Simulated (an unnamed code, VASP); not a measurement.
The cost of calculations on In3PN2

The system is a crystal of composition In3PN2. A run at the r²SCAN level (6 atoms, 10×10×10 k mesh) finished in 2.2 min in the unnamed code, on 1 thread of an Intel Xeon at 2.5 GHz (Skylake/Cascade Lake).

Starting cell: 6 atoms, space group Immm, edges of 6.579 Å, angles of 144.1°, 136.2° and 57.9°, 19.13 Å³ per atom. Relaxation of cell and atoms, run with VASP 6.6.1. Settings: plane waves to 600 eV with PAW (In_d, N, P); a 4×4×4 k mesh; no spin polarisation; PBE. Result: relaxed volume 16.62 Å³/atom, no gap.

Another cell: 6 atoms, space group Immm, edges of 6.426 Å, angles of 146.9°, 136.1° and 56°, 16.61 Å³ per atom. Single point with forces and stress, run with the unnamed code. Settings: plane waves to 500 eV with PAW; a 10×10×10 k mesh; no spin polarisation. r²SCAN took 2.2 min on 1 thread of an Intel Xeon at 2.5 GHz (Skylake/Cascade Lake). Result: no gap, pressure −3.7 GPa, largest force 0.077 eV/Å.

The r²SCAN run was launched with:
    dft run input.yaml --threads 1 --pin off --max-ram 2560MiB --backend cpu --events-out ev --progress --plain --runs-dir out

Each time is the wall time of a single run on a shared host, where other jobs can slow it. The unnamed code was a development build of December 2026, and later builds may differ in speed. The 4×4×4 mesh is coarse, and a denser one would cost more. The results hold for the settings shown, and need not be converged.
